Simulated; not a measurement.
# Timings for C4H6CrS4: HF and r²SCAN

C4H6CrS4 has 15 atoms, and is taken here with a charge of +1 and with spin multiplicity 4, which need not be its ground state. A run at the r²SCAN-D4/def2-SVP level (189 basis functions) finished in 6.0 s, on 8 threads of an Intel Xeon Platinum 8488C (Sapphire Rapids).

Neighbour distances include: Cr–S 2.29 to 2.99 Å, S–S 2.06 to 2.08 Å, Cr–C 1.92 Å, C–S 1.82 to 1.95 Å. Single points, computed with an electronic-structure code. Settings: unrestricted. Hardware for each run: 8 threads of an Intel Xeon Platinum 8488C (Sapphire Rapids).

| Method | Basis | Energy (hartree) | Wall time | Notes |
| --- | --- | --- | --- | --- |
| r²SCAN-D4 | def2-SVP (189 functions) | −2792.03697 | 6.0 s | no search from other starts |
| HF | STO-3G (80 functions) | −2758.10488 | 9.3 s |  |

No ratio is drawn from the two times, since the runs differ in settings. ⟨S²⟩ of the unrestricted determinant reaches 4.13, against 3.75 for a pure spin state.

The r²SCAN-D4/def2-SVP run was launched with `dft run input.yaml --threads 8 --pin off --max-ram 13920MiB --events-out events.jsonl --progress --plain --runs-dir runs`.

Times are wall-clock times, each measured once on a host shared with other jobs, which makes it rough. The program was a development build of December 2026, and later builds may differ in speed. Unless noted, its times include a search for a lower state from other starts. The results hold for the settings shown, and need not be converged.
